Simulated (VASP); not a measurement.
KB3H3 at 3 levels of theory: results, times and hardware

The system is a crystal of composition KB3H3. A run at the r²SCAN level (14 atoms, 7×7×7 k mesh) took 16 min in VASP, with 1 MPI rank on an AMD EPYC 7R43 (Zen 3).

Cell: 14 atoms, space group Fm-3m, edges of 6.250 Å, angles of 60°, 12.33 Å³ per atom. Single points with forces, stress and field gradients, computed with VASP 6.6.1. Settings: no spin polarisation.

Method  Basis                     k mesh  Gap (eV)  Pressure (GPa)  Largest force (eV/Å)  Wall time  Hardware
LDA     PAW (B, H, K_sv), 520 eV  7×7×7   4.88      −2.5            0.495                 2.5 min    1 MPI rank, Intel Xeon Platinum 8259CL (Cascade Lake)
PBE     PAW (B, H, K_sv), 420 eV  5×5×5   5.13      0.3             0.013                 56 s       1 MPI rank, AMD EPYC 7R13 (Zen 3)
r²SCAN  PAW (B, H, K_sv), 520 eV  7×7×7   5.38      −0.8            0.097                 16 min     1 MPI rank, AMD EPYC 7R43 (Zen 3)

No ratio to PBE is drawn for r²SCAN, since the runs differ in hardware and settings. The gap is 0.50 eV wider with r²SCAN than with LDA. The time of r²SCAN includes a first step with PBE, which took 3.3 min. A busy host probably lengthened the run of PBE.

Each step of the r²SCAN run was launched with:
    mpirun -np 1 vasp_std > vasp.out

Times are wall-clock times, each measured once on a shared host, where other jobs can slow it. Gaps are read on the k mesh, which can miss the band edges. The results hold for the settings shown, and need not be converged.
